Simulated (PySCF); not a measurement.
# How long does B3LYP take for C4H5N3O?

C4H5N3O (SMILES COc1ccnnn1) has 13 atoms, and is taken here as neutral and with spin multiplicity 1. A TDDFT calculation at the B3LYP/def2-SVPD level (203 basis functions) needed 21 s in PySCF, on 1 thread of an Arm Neoverse V2.

Neighbour distances include: C–O 1.33 to 1.44 Å, N–N 1.26 to 1.29 Å, C–N 1.31 to 1.32 Å, C–C 1.37 to 1.42 Å. TDDFT calculation with polarisability, run with PySCF 2.14.0 (with in-house routines). Settings: def2-SVPD (203 functions); density fitting. B3LYP (5 singlets and 2 triplets) took 21 s on 1 thread of an Arm Neoverse V2. Result: lowest singlet excitation 3.13 eV, HOMO–LUMO gap 4.46 eV.

The geometry is the same as above. NMR calculation with field gradients, computed with PySCF 2.14.0 (with in-house routines). Settings: pcSseg-1 (161 functions); density fitting. PBE0 took 14 s on 1 thread of an Arm Neoverse V2. Result: mean C shielding 64.1 ppm, mean H shielding 25.39 ppm, HOMO–LUMO gap 5.04 eV.

Times are wall-clock times, each measured once on a shared host, where other jobs can slow it. Results belong to these settings; their convergence is not shown here.
